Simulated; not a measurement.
# Timings for CH6ClSi2: HF and r²SCAN

CH6ClSi2 (SMILES [SiH3][CH][SiH2]Cl) has 10 atoms, and is taken here as neutral and with spin multiplicity 2. A run at the r²SCAN-D4/def2-SVP level (98 basis functions) took 1.6 s, on 2 threads of an Intel Xeon 6975P-C (Granite Rapids).

Neighbour distances: Si–Cl 2.03 Å, Si–C 1.86 Å, Si–H 1.46 to 1.47 Å, C–H 1.08 Å. Single points, computed with an electronic-structure code. Settings: unrestricted. Each run used 2 threads of an Intel Xeon 6975P-C (Granite Rapids).
- r²SCAN-D4 (def2-SVP, 98 functions; no search from other starts): 1.6 s; energy −1080.42445 hartree
- HF (STO-3G, 38 functions): 0.14 s; energy −1066.71354 hartree

No ratio is drawn from the two times, since the runs differ in settings.

The r²SCAN-D4/def2-SVP run was launched with `dft run input.yaml --threads 2 --pin off --max-ram 4350MiB --events-out events.jsonl --progress --plain --runs-dir runs`.

Each time is the wall time of a single run on a shared host, where other jobs can slow it. The program was a development build of December 2026, and later builds may differ in speed. Unless noted, its times include a search for a lower state from other starts. The results hold for the settings shown, and need not be converged.
